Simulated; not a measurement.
MgZnSi2N4: results and run times by method

The system is a crystal of composition MgZnSi2N4. A run at the HSE06 level (16 atoms, 4×2×4 k mesh) needed 2.7 min, on 4 threads of a virtual AMD Turin (Zen 5). Every run below took under five minutes.

Cell: 16 atoms, space group P2_1, edges of 5.251, 6.345 and 5.018 Å, angles of 90°, 10.45 Å³ per atom. Single points with bands on a path, run with an electronic-structure code. Settings: no spin polarisation. Each run used 4 threads of a virtual AMD Turin (Zen 5).

Method  Basis        k mesh  Gap (eV)  Pressure (GPa)  Largest force (eV/Å)  Wall time  Notes
PBEsol  PAW, 420 eV  4×2×4   3.65      0.0             0.018                 8.0 s      also forces and stress
r²SCAN  PAW, 500 eV  4×4×6   4.23      −0.7            0.243                 30 s       also forces and stress
HSE06   PAW, 420 eV  4×2×4   5.14      –               –                     2.7 min

No ratio to PBEsol is drawn for r²SCAN or HSE06, since the runs differ in settings. From PBEsol to HSE06 the gap goes from 3.65 to 5.14 eV.

The HSE06 run was launched with:
    dft run input.yaml --threads 4 --pin off --max-ram 10240MiB --backend cpu --events-out ev --progress --plain --runs-dir out

Times are wall-clock times, each measured once on a shared host, where other jobs can slow it. The program was a development build of December 2026, and later builds may differ in speed. Gaps are read on the k mesh, which can miss the band edges. The results hold for the settings shown, and need not be converged.
